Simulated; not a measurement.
# Timings for SnSi2H7: r²SCAN, CCSD(T) and more

SnSi2H7 (SMILES [SiH3][SnH][SiH3]) has 10 atoms, and is taken here as neutral and with spin multiplicity 2. A run at the CCSD(T)/def2-SVP level (97 basis functions) finished in 23 s, on 2 threads of an Arm Neoverse V2. Every run below took under a minute.

Neighbour distances: Sn–Si 2.58 Å, Sn–H 1.73 Å, Si–H 1.49 to 1.50 Å. Single points, computed with an electronic-structure code. Settings: unrestricted; core potential. Each run used 2 threads of an Arm Neoverse V2.

| Method | Basis | Energy (hartree) | Correlation energy (hartree) | Dipole (D) | Wall time | Notes |
| --- | --- | --- | --- | --- | --- | --- |
| PBE0 | def2-TZVPD (205 functions) | −797.23131 | – | 0.21 | 15 s | also forces |
| MP2 | def2-TZVPP (232 functions) | −795.86092 | −0.57119 | – | 8.7 s | 14 frozen orbitals |
| CCSD(T) | def2-SVP (97 functions) | −795.45463 | −0.37827 | – | 23 s | 14 frozen orbitals |

No ratio to PBE0/def2-TZVPD is drawn for MP2/def2-TZVPP or CCSD(T)/def2-SVP, since the runs differ in settings.

Another geometry was used too. Neighbour distances: Sn–Si 2.60 Å, Sn–H 1.77 Å, Si–H 1.46 to 1.47 Å. Single point, run with an electronic-structure code. Settings: def2-SVP (97 functions); unrestricted; no search from other starts; core potential. r²SCAN-D4 took 3.6 s on 2 threads of an Arm Neoverse V2. Result: energy −797.28220 hartree.

The CCSD(T)/def2-SVP run was launched with `dft run input.yaml --threads 2 --pin off --max-ram 4350MiB --events-out events.jsonl --progress --plain --runs-dir runs`.

Each time is the wall time of a single run on a shared host, where other jobs can slow it. The program was a development build of December 2026, and later builds may differ in speed. Unless noted, its times include a search for a lower state from other starts. Results belong to these settings; their convergence is not shown here.
